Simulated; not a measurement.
What PBE and CCSD(T) cost for In4Sn

In4Sn has 5 atoms, and is taken here as neutral and with spin multiplicity 3, which need not be its ground state. A run at the CCSD(T)/def2-SVP level (130 basis functions) finished in 3.3 min, on 4 threads of an Arm Neoverse V1, building on an earlier run. Every run below took under five minutes.

Neighbour distances: In–Sn 2.95 to 3.04 Å, In–In 3.02 to 3.03 Å. Single points, run with an electronic-structure code. Settings: unrestricted; no search from other starts; core potential; started from an earlier run. Each one ran with 4 threads of an Arm Neoverse V1.

Method     Basis                      Energy (hartree)  Correlation energy (hartree)  Wall time  Notes
PBE-D4     def2-TZVP (250 functions)  −975.01258        –                             11 s
r²SCAN-D4  def2-TZVP (250 functions)  −975.34331        –                             27 s
B3LYP-D4   def2-TZVP (250 functions)  −975.33347        –                             34 s
LC-ωPBE    def2-TZVP (250 functions)  −975.02920        –                             42 s
PBE0-D4    def2-TZVP (250 functions)  −974.99253        –                             38 s
MP2        def2-TZVP (250 functions)  −971.73298        −1.43817                      32 s       20 frozen orbitals
CCSD(T)    def2-SVP (130 functions)   −970.74112        −0.46901                      3.3 min    20 frozen orbitals

No ratio to PBE-D4/def2-TZVP is drawn for the higher levels, because of different settings or a start from an earlier run. ⟨S²⟩ of the unrestricted determinant reaches 2.25, against 2.00 for a pure spin state.

The CCSD(T)/def2-SVP run was launched with:
    dft run in.yaml --threads 4 --pin off --events-out ev --progress --plain --max-ram 4787MiB

Each time is the wall time of a single run on a shared host, where other jobs can slow it. The times of the program are those of a development build of December 2026. The results hold for the settings shown, and need not be converged.
